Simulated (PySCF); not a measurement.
C7H15B: results and run times by method

C7H15B has 23 atoms, and is taken here as neutral and with spin multiplicity 1. An NMR calculation at the PBE0/pcSseg-1 level (211 basis functions) took 29 s in PySCF, on 1 thread of an Arm Neoverse V2. Every run below took under a minute.

Neighbour distances: C–C 1.40 to 1.53 Å, B–C 1.66 to 1.92 Å, C–H 1.09 to 1.10 Å, B–H 1.20 to 1.21 Å. NMR calculations, run with PySCF 2.14.0 (with in-house routines). Settings: pcSseg-1 (211 functions); density fitting. Each one ran with 1 thread of an Arm Neoverse V2.

Method   Mean C shielding (ppm)  Mean H shielding (ppm)  HOMO–LUMO gap (eV)  Wall time  Notes
PBE0     129.4                   29.77                   6.86                29 s       also field gradients
ωB97X-D  129.2                   29.92                   10.41               38 s

No ratio is drawn from the two times, since the runs differ in settings.

Times are wall-clock times, each measured once on a shared host, where other jobs can slow it. The results hold for the settings shown, and need not be converged.
